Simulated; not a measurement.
# Timings for Si15C16Se: r²SCAN and HSE06

The system is a supercell of composition Si15C16Se with a charge of +2 per cell. A run at the HSE06 level (32 atoms, 1×1×1 shifted k mesh) finished in 23 s, on one NVIDIA H100 GPU and 4 threads of an AMD EPYC 7R13 (Zen 3). Every run below took under a minute.

Cell: 32 atoms, edges of 6.156, 6.156 and 10.076 Å, angles of 90°, 90° and 120°, 10.33 Å³ per atom. Single points with forces, populations and analysis of states, computed with an electronic-structure code. Settings: a 1×1×1 shifted k mesh; no spin polarisation; symmetry off.
- r²SCAN (plane waves to 500 eV with PAW): 9.4 s on 4 threads of an AMD EPYC 7R13 (Zen 3); gap 3.49 eV, largest force 0.073 eV/Å
- HSE06 (plane waves to 420 eV with PAW): 23 s on one NVIDIA H100 GPU and 4 threads of an AMD EPYC 7R13 (Zen 3); largest force 0.148 eV/Å

No cost ratio is given, since the runs differ in hardware and settings. At one k point in this cell, the results of HSE06 may be off.

The HSE06 run was launched with `dft run in.yaml --threads 4 --pin off --max-ram 61750MiB --runs-dir r --events-out ev --progress --plain --backend cuda --devices 0, --max-vram 37GiB`.

Each time is the wall time of a single run on a host shared with other jobs, which makes it rough. Other jobs may have used the GPU too. The program was a development build of December 2026, and later builds may differ in speed. Gaps lie between the cell's highest filled and lowest empty level on the k mesh. The 1×1×1 mesh is coarse, and a denser one would cost more. Results belong to these settings; their convergence is not shown here.
